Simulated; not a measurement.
Timings for NiBi: PBE and r²SCAN

The system is a crystal of composition NiBi. A run at the r²SCAN level (2 atoms, 12×12×12 k mesh) finished in 38 s, on 2 threads of an Arm Neoverse V2. Every run below took under a minute.

Cell: 2 atoms, space group Fm-3m, edges of 3.864 Å, angles of 60°, 20.39 Å³ per atom. Single points with forces and stress, run with an electronic-structure code. Settings: a 12×12×12 k mesh. Hardware for each run: 2 threads of an Arm Neoverse V2.

Method  Basis        Gap (eV)  Pressure (GPa)  Wall time  Notes
PBE     PAW, 420 eV  none      0.0             1.3 s      no spin polarisation
r²SCAN  PAW, 500 eV  none      −2.7            38 s       spin-polarised; also populations and fields on a grid

No ratio is drawn from the two times, since the runs differ in settings.

The r²SCAN run was launched with:
    dft run input.yaml --threads 2 --pin off --max-ram 2662MiB --backend cpu --events-out ev --progress --plain --runs-dir out

Each time is the wall time of a single run on a shared host, where other jobs can slow it. The times of the program are those of a development build of December 2026. With spin, its times can include a search for a lower state. Some runs may not have reached the lowest state. The results hold for the settings shown, and need not be converged.
